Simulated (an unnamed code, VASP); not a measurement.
# The cost of calculations on Mg2TeS

The system is a crystal of composition Mg2TeS. A run at the G₀W₀@PBE level (4 atoms, 4×4×2 k mesh) needed 15 min in the unnamed code, on 2 threads of an Arm Neoverse V2.

Cell: 4 atoms, space group P-4m2, edges of 4.300, 4.300 and 6.008 Å, angles of 90°, 27.77 Å³ per atom. Single points, computed with the unnamed code. Settings: no spin polarisation.

| Method | Basis | k mesh | Gap (eV) | Pressure (GPa) | Largest force (eV/Å) | Wall time | Hardware | Notes |
| --- | --- | --- | --- | --- | --- | --- | --- | --- |
| PBE | PAW, 420 eV | 6×6×4 | 1.72 | 0.8 | 0.023 | 8.7 s | 2 threads, Arm Neoverse V2 | also forces, stress, bands on a path and fields on a grid |
| r²SCAN | PAW, 500 eV | 6×6×4 | 2.20 | 0.0 | 0.001 | 9.4 s | 2 threads, Arm Neoverse V2 | also forces, stress and bands on a path |
| HSE06 | PAW, 420 eV | 4×4×2 | 2.51 | 0.0 | 0.011 | 30 s | 4 threads, Arm Neoverse V1 | also forces, stress and bands on a path |
| PBE0 | PAW, 420 eV | 4×4×4 | 3.17 | 0.0 | 0.001 | 72 s | 2 threads, Arm Neoverse V2 | also forces, stress, bands on a path and fields on a grid |
| G₀W₀@HSE06 | PAW, 420 eV | 4×4×2 | 3.38 | – | – | 7.1 min | 2 threads, Arm Neoverse V2 | 417 empty bands; screening to 140 eV; contour deformation |
| G₀W₀@LDA | PAW, 420 eV | 4×4×2 | 2.81 | – | – | 3.7 min | 2 threads, Arm Neoverse V2 | 417 empty bands; screening to 140 eV; contour deformation |
| G₀W₀@PBE | PAW, 420 eV | 4×4×2 | 3.00 | – | – | 15 min | 2 threads, Arm Neoverse V2 | 767 empty bands; screening to 210 eV; contour deformation |

No ratio to PBE is drawn for the higher levels, since the runs differ in hardware or settings. The 3.38 eV of G₀W₀@HSE06 is a quasiparticle gap; its starting point has 2.51 eV.

The cell is the same as above. Single points, run with VASP 6.6.1. Settings: no spin polarisation.

| Method | Basis | k mesh | Gap (eV) | Pressure (GPa) | Largest force (eV/Å) | Notes |
| --- | --- | --- | --- | --- | --- | --- |
| PBE | PAW (Mg, S, Te), 600 eV | 4×4×2 | 1.69 | 0.8 | 0.019 | also forces and stress |
| r²SCAN | PAW (Mg, S, Te), 660 eV | 4×4×2 | 2.18 | −0.1 | 0.003 | also forces and stress |
| PBE0 | PAW (Mg, S, Te), 520 eV | 4×4×4 | 3.17 | −0.3 | 0.015 | also forces and stress |
| G₀W₀@r²SCAN | PAW (Mg_GW, S_GW, Te_GW), 500 eV | 4×4×2 | 3.26 | – | – | 425 bands; screening to 140 eV; PRECFOCK = Fast |

The 3.26 eV of G₀W₀@r²SCAN is a quasiparticle gap; its starting point has 2.18 eV.

Starting cell: 8 atoms, space group P-4m2, edges of 4.357, 4.357 and 11.890 Å, angles of 90°, 28.21 Å³ per atom. Relaxation of cell and atoms, run with the unnamed code. Settings: plane waves to 500 eV with PAW; a 6×6×2 k mesh; no spin polarisation. r²SCAN took 39 s on 4 threads of an Arm Neoverse V1. Result: relaxed volume 27.69 Å³/atom, gap 2.82 eV.

The G₀W₀@PBE run was launched with `dft run input.yaml --threads 2 --pin off --max-ram 3686MiB --backend cpu --events-out ev --progress --plain --runs-dir out`.

Each time is the wall time of a single run on a host shared with other jobs, which makes it rough. The times of the unnamed code are those of a development build of December 2026. Gaps are read on the k mesh, which can miss the band edges. The results hold for the settings shown, and need not be converged.
